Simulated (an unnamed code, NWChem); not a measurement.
# Si2NH6: results and run times by method

Si2NH6 (SMILES N[SiH2][SiH2]) has 9 atoms, and is taken here as neutral and with spin multiplicity 2. A run at the CCSD(T)/def2-SVP level (80 basis functions) finished in 9.9 s in the unnamed code, on 1 thread of an Arm Neoverse V1.

Neighbour distances: Si–Si 2.34 Å, Si–N 1.74 Å, Si–H 1.49 to 1.50 Å, N–H 1.01 Å. Single points, computed with the unnamed code. Settings: unrestricted. Each one ran with 1 thread of an Arm Neoverse V1.

| Method | Basis | Energy (hartree) | Correlation energy (hartree) | Wall time | Notes |
| --- | --- | --- | --- | --- | --- |
| MP2 | def2-TZVPP (199 functions) | −636.28653 | −0.44863 | 6.9 s | 11 frozen orbitals |
| CCSD(T) | def2-SVP (80 functions) | −635.97824 | −0.41750 | 9.9 s | 11 frozen orbitals |

No cost ratio is given, since the runs differ in settings.

Another geometry was used too. Neighbour distances: Si–Si 2.27 Å, Si–N 1.73 Å, Si–H 1.47 to 1.48 Å, N–H 1.01 Å. Single point with forces, computed with NWChem 7.3.0. Settings: def2-SVPD (116 functions); unrestricted. PBE0 result: energy −636.77959 hartree, dipole 1.24 D.

Another geometry was used too. Neighbour distances: Si–Si 2.27 Å, Si–N 1.73 Å, Si–H 1.46 to 1.48 Å, N–H 1.01 Å. Single point, run with the unnamed code. Settings: def2-SVP (80 functions); unrestricted; no search from other starts. r²SCAN-D4 took 4.2 s on 1 thread of an Arm Neoverse V1. Result: energy −636.99584 hartree.

The CCSD(T)/def2-SVP run was launched with `dft run input.yaml --threads 1 --pin off --max-ram 2610MiB --events-out events.jsonl --progress --plain --runs-dir runs`.

Times are wall-clock times, each measured once on a host shared with other jobs, which makes it rough. The unnamed code was a development build of December 2026, and later builds may differ in speed. Unless noted, its times include a search for a lower state from other starts. Results belong to these settings; their convergence is not shown here.
